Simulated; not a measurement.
# C2H4Si2: results and run times by method

C2H4Si2 has 8 atoms, and is taken here as neutral and with spin multiplicity 1. A run at the CCSD(T)/def2-TZVPP level (202 basis functions) finished in 2.6 min, on 2 threads of an AMD EPYC 7571. Every run below took under five minutes.

Neighbour distances include: Si–Si 2.15 Å, Si–C 1.80 Å, C–C 1.21 Å, Si–H 1.48 Å. Single points, run with an electronic-structure code. Settings: def2-TZVPP (202 functions). Each one ran with 2 threads of an AMD EPYC 7571.

| Method | Energy (hartree) | Correlation energy (hartree) | HOMO–LUMO gap (eV) | Wall time | Notes |
| --- | --- | --- | --- | --- | --- |
| PBE-D4 | −657.12953 | – | – | 6.5 s |  |
| r²SCAN-D4 | −657.42331 | – | – | 12 s |  |
| B3LYP-D4 | −657.58279 | – | – | 7.5 s |  |
| PBE0-D4 | −657.18433 | – | 3.77 | 8.0 s |  |
| ωB97M-V | −657.44172 | – | – | 22 s |  |
| CCSD(T) | −656.45608 | −0.60584 | – | 2.6 min | 12 frozen orbitals |

At the same numerical settings on the same kind of machine, r²SCAN-D4 took about 1.8 times as long as PBE-D4, ωB97M-V about 3.4 times and CCSD(T) about 24 times.

The CCSD(T) run was launched with `dft run in.yaml --threads 2 --pin off --events-out ev --progress --plain --max-ram 4352MiB`.

Each time is the wall time of a single run on a shared host, where other jobs can slow it. The times of the program are those of a development build of December 2026. Unless noted, its times include a search for a lower state from other starts. The results hold for the settings shown, and need not be converged.
